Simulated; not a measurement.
# Timings for CHGaP: PBE, CCSDT(Q) and more

CHGaP has 4 atoms, and is taken here with a charge of +1 and with spin multiplicity 5, which need not be its ground state. A run at the CCSDT(Q)/cc-pVDZ level (64 basis functions) needed 2.0 min, on 1 thread of an Arm Neoverse V2.

Neighbour distances: Ga–C 1.89 Å, C–P 1.70 Å, Ga–H 1.57 Å. Single points, computed with an electronic-structure code. Hardware for each run: 1 thread of an Arm Neoverse V2.

| Method | Basis | Energy (hartree) | Correlation energy (hartree) | Wall time | Notes |
| --- | --- | --- | --- | --- | --- |
| PBE | cc-pVDZ (64 functions) | −2303.84975 | – | 4.5 s | unrestricted |
| r²SCAN | cc-pVDZ (64 functions) | −2304.29081 | – | 7.5 s | unrestricted; also forces |
| HF | cc-pVDZ (64 functions) | −2301.96604 | – | 4.1 s | unrestricted |
| B3LYP | cc-pVDZ (64 functions) | −2304.41514 | – | 3.2 s | unrestricted |
| BHLYP | cc-pVDZ (64 functions) | −2304.30619 | – | 3.4 s | unrestricted |
| CAM-B3LYP | cc-pVDZ (64 functions) | −2304.44162 | – | 3.9 s | unrestricted |
| B2PLYP | cc-pVDZ (64 functions) | −2303.75856 | – | 6.5 s | 20 frozen orbitals; unrestricted |
| MP2 | cc-pVDZ (64 functions) | −2302.16010 | −0.20638 | 6.0 s | 20 frozen orbitals; restricted open-shell; no search from other starts; also forces |
| RPA@PBE | cc-pVDZ (64 functions) | −2302.32744 | −0.40537 | 6.5 s | 20 frozen orbitals; unrestricted |
| MRCISD+Q(6,8) | STO-3G (33 functions) | −2275.71675 | – | 7.0 s | frozen core; restricted open-shell |
| CCSD(T) | cc-pVDZ (64 functions) | −2302.20930 | −0.24327 | 24 s | 20 frozen orbitals; unrestricted; also forces |
| CCSDT(Q) | cc-pVDZ (64 functions) | −2302.21203 | −0.24598 | 2.0 min | 20 frozen orbitals; unrestricted |

No ratio to PBE/cc-pVDZ is drawn for the higher levels, because of different settings or searches for a lower state. CCSDT(Q)/cc-pVDZ lies 2.73 millihartree below CCSD(T)/cc-pVDZ.

The CCSDT(Q)/cc-pVDZ run was launched with `dft run in.yaml --threads 1 --pin off --events-out ev --progress --plain --max-ram 2393MiB`.

Each time is the wall time of a single run on a host shared with other jobs, which makes it rough. The times of the program are those of a development build of December 2026. Unless noted, its times include a search for a lower state from other starts. Results belong to these settings; their convergence is not shown here.
